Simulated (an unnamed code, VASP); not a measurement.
# How long does HSE06 take for MoSi2P4?

The system is a slab of composition MoSi2P4. A run at the HSE06 level (7 atoms, 6×6×1 k mesh) took 97 s in the unnamed code, on 4 threads of an AMD EPYC 9R45 (Zen 5).

Cell: 7 atoms, edges of 3.465, 3.465 and 41.621 Å, angles of 90°, 90° and 120°. Single points with forces, stress and bands on a path, computed with the unnamed code. Settings: no spin polarisation. Hardware for each run: 4 threads of an AMD EPYC 9R45 (Zen 5).

| Method | Basis | k mesh | Gap (eV) | Largest force (eV/Å) | Wall time | Notes |
| --- | --- | --- | --- | --- | --- | --- |
| PBE | PAW, 420 eV | 12×12×1 | 0.67 | 0.277 | 5.1 s |  |
| r²SCAN | PAW, 500 eV | 12×12×1 | 0.74 | 0.000 | 8.1 s |  |
| HSE06 | PAW, 420 eV | 6×6×1 | 0.96 | 0.178 | 97 s |  |
| PBE0 | PAW, 420 eV | 6×6×1 | 1.55 | 0.167 | 94 s | also fields on a grid |

No ratio to PBE is drawn for r²SCAN, HSE06 or PBE0, since the runs differ in settings.

The cell is the same as above. Single points with forces and stress, run with VASP 6.6.1. Settings: no spin polarisation.

| Method | Basis | k mesh | Gap (eV) | Largest force (eV/Å) | Hardware | Notes |
| --- | --- | --- | --- | --- | --- | --- |
| PBE | PAW (Mo_sv, P, Si), 400 eV | 12×12×1 | 0.67 | 0.252 | 1 MPI rank, AMD EPYC (Zen 5) | also fields on a grid |
| r²SCAN | PAW (Mo_sv, P, Si), 440 eV | 12×12×1 | 0.74 | 0.066 | 1 MPI rank, AMD EPYC (Zen 5) |  |
| PBE0 | PAW (Mo_sv, P, Si), 400 eV | 6×6×1 | 1.60 | 0.138 | 4 MPI ranks, Intel Xeon Platinum 8375C (Ice Lake) | also fields on a grid |

Another structure of this composition, at the start: 7 atoms, edges of 3.471, 3.471 and 41.621 Å, angles of 90°, 90° and 120°. Relaxation of the atoms and part of the cell, run with the unnamed code. Settings: plane waves to 500 eV with PAW; a 12×12×1 k mesh; no spin polarisation. r²SCAN took 28 s on 4 threads of an AMD EPYC 9R45 (Zen 5). Result: gap 0.74 eV.

The HSE06 run was launched with `dft run input.yaml --threads 4 --pin off --max-ram 5529MiB --backend cpu --events-out ev --progress --plain --runs-dir out`.

Times are wall-clock times, each measured once on a host shared with other jobs, which makes it rough. The unnamed code was a development build of December 2026, and later builds may differ in speed. Gaps lie between the cell's highest filled and lowest empty level on the k mesh. Results belong to these settings; their convergence is not shown here.
